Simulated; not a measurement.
# What HF and r²SCAN cost for C5H4N2Se

C5H4N2Se (SMILES Cc1c[se]nc1C#N) has 12 atoms, and is taken here as neutral and with spin multiplicity 1. A run at the r²SCAN-D4/def2-SVP level (150 basis functions) needed 2.5 s, on 4 threads of an Arm Neoverse V1.

Neighbour distances include: N–Se 1.76 Å, C–Se 1.85 Å, C–N 1.15 to 1.31 Å, C–C 1.36 to 1.49 Å. Single points, run with an electronic-structure code. Each one ran with 4 threads of an Arm Neoverse V1.
- r²SCAN-D4 (def2-SVP, 150 functions; no search from other starts): 2.5 s; energy −2703.26236 hartree
- HF (STO-3G, 57 functions): 0.30 s; energy −2670.34002 hartree

No ratio is drawn from the two times, since the runs differ in settings.

The r²SCAN-D4/def2-SVP run was launched with `dft run input.yaml --threads 4 --pin off --max-ram 7830MiB --events-out events.jsonl --progress --plain --runs-dir runs`.

Each time is the wall time of a single run on a host shared with other jobs, which makes it rough. The program was a development build of December 2026, and later builds may differ in speed. Unless noted, its times include a search for a lower state from other starts. Results belong to these settings; their convergence is not shown here.
